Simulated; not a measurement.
# Timings for InNH2OF: PBE0 and CCSD(T)

InNH2OF (SMILES N[O][In+][F]) has 6 atoms, and is taken here with a charge of +1 and with spin multiplicity 3, which need not be its ground state. A run at the CCSD(T)/def2-TZVP level (155 basis functions) finished in 6.9 min, on 1 thread of an Intel Xeon Platinum 8375C (Ice Lake).

Neighbour distances: In–F 1.96 Å, In–O 2.29 Å, N–O 1.27 Å, N–H 1.03 Å. Single points, computed with an electronic-structure code. Settings: unrestricted; core potential. Each one ran with 1 thread of an Intel Xeon Platinum 8375C (Ice Lake).

| Method | Basis | Energy (hartree) | Correlation energy (hartree) | Wall time | Notes |
| --- | --- | --- | --- | --- | --- |
| PBE0 | def2-TZVPD (191 functions) | −420.69680 | – | 12 s | also forces |
| CCSD(T) | def2-TZVP (155 functions) | −419.88669 | −0.95029 | 6.9 min | 7 frozen orbitals |

No ratio is drawn from the two times, since the runs differ in settings.

The CCSD(T)/def2-TZVP run was launched with `dft run input.yaml --threads 1 --pin off --max-ram 2610MiB --events-out events.jsonl --progress --plain --runs-dir runs`.

Times are wall-clock times, each measured once on a shared host, where other jobs can slow it. The program was a development build of December 2026, and later builds may differ in speed. Unless noted, its times include a search for a lower state from other starts. The results hold for the settings shown, and need not be converged.
